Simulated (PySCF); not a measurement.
# What mPW1PW91 and PBE0 cost for C3H13AlSSi

C3H13AlSSi (SMILES C[S+](C)[AlH2-][CH2][SiH3]) has 19 atoms, and is taken here as neutral and with spin multiplicity 1. An NMR calculation at the PBE0/pcSseg-1 level (188 basis functions) took 26 s in PySCF, on 1 thread of an Arm Neoverse V2. Every run below took under a minute.

Neighbour distances include: Al–S 2.48 Å, C–S 1.81 Å, Si–C 1.86 Å, Al–C 1.98 Å. NMR calculations, run with PySCF 2.14.0 (with in-house routines). Settings: pcSseg-1 (188 functions); density fitting. Each run used 1 thread of an Arm Neoverse V2.
- PBE0 (also field gradients): 26 s; mean C shielding 174.6 ppm, mean H shielding 28.86 ppm, HOMO–LUMO gap 7.44 eV
- mPW1PW91: 23 s; mean C shielding 173.8 ppm, mean H shielding 28.92 ppm, HOMO–LUMO gap 7.46 eV

No ratio is drawn from the two times, since the runs differ in settings.

Each time is the wall time of a single run on a host shared with other jobs, which makes it rough. The results hold for the settings shown, and need not be converged.
